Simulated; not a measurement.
# How long does CCSD(T) take for CHClGeIn?

CHClGeIn (SMILES [Cl][Ge]1=[CH][In]1) has 5 atoms, and is taken here as neutral and with spin multiplicity 2. A run at the CCSD(T)/def2-SVP level (95 basis functions) finished in 30 s, on 2 threads of an Intel Xeon 6975P-C (Granite Rapids). Every run below took under a minute.

Neighbour distances include: In–Ge 3.19 Å, In–C 2.17 Å, Ge–Cl 2.25 Å, Ge–C 1.91 Å. Single points, computed with an electronic-structure code. Settings: unrestricted; core potential. Each run used 2 threads of an Intel Xeon 6975P-C (Granite Rapids).

| Method | Basis | Energy (hartree) | Correlation energy (hartree) | Wall time | Notes |
| --- | --- | --- | --- | --- | --- |
| MP2 | def2-TZVPP (185 functions) | −2763.35278 | −0.82009 | 40 s | 19 frozen orbitals |
| CCSD(T) | def2-SVP (95 functions) | −2762.62437 | −0.56619 | 30 s | 19 frozen orbitals |

No ratio is drawn from the two times, since the runs differ in settings. ⟨S²⟩ of the unrestricted determinant reaches 0.91, against 0.75 for a pure spin state. The T1 diagnostic reaches 0.067, so coupled cluster is less dependable here than usual.

The CCSD(T)/def2-SVP run was launched with `dft run input.yaml --threads 2 --pin off --max-ram 4350MiB --events-out events.jsonl --progress --plain --runs-dir runs`.

Times are wall-clock times, each measured once on a shared host, where other jobs can slow it. The program was a development build of December 2026, and later builds may differ in speed. Unless noted, its times include a search for a lower state from other starts. Results belong to these settings; their convergence is not shown here.
